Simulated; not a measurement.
# Timings for GeH3I: PBE, CCSD(T) and more

GeH3I has 5 atoms, and is taken here with a charge of −1 and with spin multiplicity 2. A run at the CCSD(T)/def2-TZVPD level (140 basis functions) needed 60 s, on 4 threads of an Intel Xeon at 2.7 GHz, building on an earlier run. Every run below took under five minutes.

Neighbour distances: Ge–I 2.51 Å, Ge–H 1.53 Å. Single points, computed with an electronic-structure code. Settings: def2-TZVPD (140 functions); unrestricted; core potential. Each one ran with 4 threads of an Intel Xeon at 2.7 GHz.

| Method | Energy (hartree) | Correlation energy (hartree) | Wall time | Notes |
| --- | --- | --- | --- | --- |
| PBE-D4 | −2376.20659 | – | 1.7 s | no search from other starts; started from an earlier run |
| r²SCAN-D4 | −2376.64245 | – | 3.3 s | no search from other starts; started from an earlier run |
| PBE0-D4 | −2376.28679 | – | 5.5 s |  |
| CCSD(T) | −2374.55136 | −0.78200 | 60 s | 13 frozen orbitals; no search from other starts; started from an earlier run |

No ratio to PBE-D4 is drawn for r²SCAN-D4, PBE0-D4 or CCSD(T), because of different settings or a start from an earlier run. The highest filled level lies above zero in at least one run, where the extra charge is then held only by the finite basis.

The CCSD(T) run was launched with `dft run in.yaml --threads 4 --pin off --events-out ev --progress --plain --max-ram 3916MiB`.

Times are wall-clock times, each measured once on a host shared with other jobs, which makes it rough. The times of the program are those of a development build of December 2026. Unless noted, its times include a search for a lower state from other starts. Results belong to these settings; their convergence is not shown here.
